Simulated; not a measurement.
The cost of calculations on ZrPb2O5

The system is a crystal of composition ZrPb2O5. A run at the r²SCAN level (16 atoms, 8×8×4 k mesh) needed 2.8 min, on 1 thread of an Intel Xeon at 2.7 GHz.

Cell: 16 atoms, space group Cmcm, edges of 6.222, 6.222 and 11.302 Å, angles of 90°, 90° and 141.1°, 17.18 Å³ per atom. Single points with forces and stress, computed with an electronic-structure code. Settings: an 8×8×4 k mesh; no spin polarisation. Each one ran with 1 thread of an Intel Xeon at 2.7 GHz.

Method  Basis        Gap (eV)  Pressure (GPa)  Largest force (eV/Å)  Wall time  Notes
PBE     PAW, 420 eV  none      0.0             0.004                 6.1 min    also bands on a path, DOS and populations
r²SCAN  PAW, 500 eV  none      −3.3            0.171                 2.8 min

No ratio is drawn from the two times, since the runs differ in settings.

The r²SCAN run was launched with:
    dft run input.yaml --threads 1 --pin off --max-ram 2560MiB --backend cpu --events-out ev --progress --plain --runs-dir out

Each time is the wall time of a single run on a shared host, where other jobs can slow it. The program was a development build of December 2026, and later builds may differ in speed. Results belong to these settings; their convergence is not shown here.
